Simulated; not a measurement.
# Nb2MoN3 at 2 levels of theory: results, times and hardware

The system is a crystal of composition Nb2MoN3. A run at the r²SCAN level (6 atoms, 6×6×10 k mesh) finished in 19 s, on 1 thread of an Intel Xeon Platinum 8488C (Sapphire Rapids). Every run below took under five minutes.

Cell: 6 atoms, space group P-62m, edges of 5.083, 5.083 and 2.862 Å, angles of 90°, 90° and 120°, 10.68 Å³ per atom. Single points with forces and stress, run with an electronic-structure code. Settings: a 6×6×10 k mesh; no spin polarisation. Hardware for each run: 1 thread of an Intel Xeon Platinum 8488C (Sapphire Rapids).

| Method | Basis | Gap (eV) | Pressure (GPa) | Largest force (eV/Å) | Wall time | Notes |
| --- | --- | --- | --- | --- | --- | --- |
| PBE | PAW, 420 eV | none | 0.0 | 0.001 | 68 s | also bands on a path, DOS, Bader charges, populations and fields on a grid |
| r²SCAN | PAW, 500 eV | none | −2.9 | 0.031 | 19 s |  |

No cost ratio is given, since the runs differ in settings.

The r²SCAN run was launched with `dft run input.yaml --threads 1 --pin off --max-ram 2560MiB --backend cpu --events-out ev --progress --plain --runs-dir out`.

Times are wall-clock times, each measured once on a host shared with other jobs, which makes it rough. The times of the program are those of a development build of December 2026. Results belong to these settings; their convergence is not shown here.
